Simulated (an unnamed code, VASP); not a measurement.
What r²SCAN cost for HfRh2In

The system is a crystal of composition HfRh2In. A relaxation of cell and atoms at the r²SCAN level (4 atoms, 12×12×12 k mesh) took 2.7 min in the unnamed code, on 1 thread of an Arm Neoverse V1.

Starting cell: 4 atoms, space group Fm-3m, edges of 4.590 Å, angles of 60°, 17.09 Å³ per atom. Relaxation of cell and atoms, run with the unnamed code. Settings: plane waves to 500 eV with PAW; a 12×12×12 k mesh; no spin polarisation. r²SCAN took 2.7 min on 1 thread of an Arm Neoverse V1. Result: relaxed volume 16.68 Å³/atom, no gap.

The cell is the same as at the start above. Single point, run with VASP 6.6.1. Settings: plane waves to 500 eV with PAW (Hf_pv, In_d, Rh_pv); a 6×6×6 k mesh; no spin polarisation; PBE. Result: no gap, pressure −0.5 GPa.

The r²SCAN run was launched with:
    dft run input.yaml --threads 1 --pin off --max-ram 2560MiB --backend cpu --events-out ev --progress --plain --runs-dir out

Times are wall-clock times, each measured once on a shared host, where other jobs can slow it. The times of the unnamed code are those of a development build of December 2026. The results hold for the settings shown, and need not be converged.
